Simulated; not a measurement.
The cost of calculations on SiH3Se

SiH3Se has 5 atoms, and is taken here with a charge of −1 and with spin multiplicity 1. A run at the CCSD(T)/def2-TZVPPD level (156 basis functions) needed 20 s, on 2 threads of an Arm Neoverse V2. Every run below took under a minute.

Neighbour distances: Si–Se 2.43 Å, Se–H 1.47 Å, Si–H 1.54 Å. Single points, run with an electronic-structure code. Settings: def2-TZVPPD (156 functions). Each one ran with 2 threads of an Arm Neoverse V2.

Method     Energy (hartree)  Correlation energy (hartree)  HOMO–LUMO gap (eV)  Wall time  Notes
PBE-D4     −2692.38459       –                             –                   1.3 s
r²SCAN-D4  −2692.85434       –                             –                   2.6 s
B3LYP-D4   −2692.96487       –                             –                   2.0 s
PBE0-D4    −2692.48929       –                             3.98                1.9 s
ωB97M-V    −2692.72855       –                             –                   7.0 s
CCSD(T)    −2691.01064       −0.46518                      –                   20 s       14 frozen orbitals

At the same numerical settings on the same kind of machine, r²SCAN-D4 took about 2.0 times as long as PBE-D4, ωB97M-V about 5.4 times and CCSD(T) about 15 times.

The CCSD(T) run was launched with:
    dft run in.yaml --threads 2 --pin off --events-out ev --progress --plain --max-ram 4352MiB

Each time is the wall time of a single run on a shared host, where other jobs can slow it. The program was a development build of December 2026, and later builds may differ in speed. Unless noted, its times include a search for a lower state from other starts. Results belong to these settings; their convergence is not shown here.
